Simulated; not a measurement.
C5H5F2N: results and run times by method

C5H5F2N (SMILES FC(F)c1ccc[nH]1) has 13 atoms, and is taken here as neutral and with spin multiplicity 1. A run at the CCSD(T)/def2-SVP level (137 basis functions) took 33 s, on 4 threads of an Arm Neoverse V1. Every run below took under a minute.

Neighbour distances include: C–F 1.38 Å, C–N 1.37 to 1.38 Å, C–C 1.39 to 1.48 Å, N–H 1.02 Å. Single points, computed with an electronic-structure code. Each run used 4 threads of an Arm Neoverse V1.

Method   Basis                       Energy (hartree)  Correlation energy (hartree)  HOMO–LUMO gap (eV)  Dipole (D)  Wall time  Notes
PBE0     def2-SVPD (206 functions)   −447.19165        –                             6.64                1.56        5.1 s      also forces
MP2      def2-TZVPP (318 functions)  −447.23792        −1.49950                      –                   –           8.1 s      8 frozen orbitals
CCSD(T)  def2-SVP (137 functions)    −446.48503        −1.26837                      –                   –           33 s       8 frozen orbitals

No ratio to PBE0/def2-SVPD is drawn for MP2/def2-TZVPP or CCSD(T)/def2-SVP, since the runs differ in settings.

Another geometry was used too. Neighbour distances include: C–F 1.37 Å, C–N 1.35 to 1.36 Å, C–C 1.37 to 1.48 Å, N–H 1.01 Å. Single point, computed with an electronic-structure code. Settings: def2-SVP (137 functions); no search from other starts. r²SCAN-D4 took 1.8 s on 4 threads of an Arm Neoverse V1. Result: energy −447.40955 hartree.

The CCSD(T)/def2-SVP run was launched with:
    dft run input.yaml --threads 4 --pin off --max-ram 7830MiB --events-out events.jsonl --progress --plain --runs-dir runs

Times are wall-clock times, each measured once on a shared host, where other jobs can slow it. The times of the program are those of a development build of December 2026. Unless noted, its times include a search for a lower state from other starts. Results belong to these settings; their convergence is not shown here.
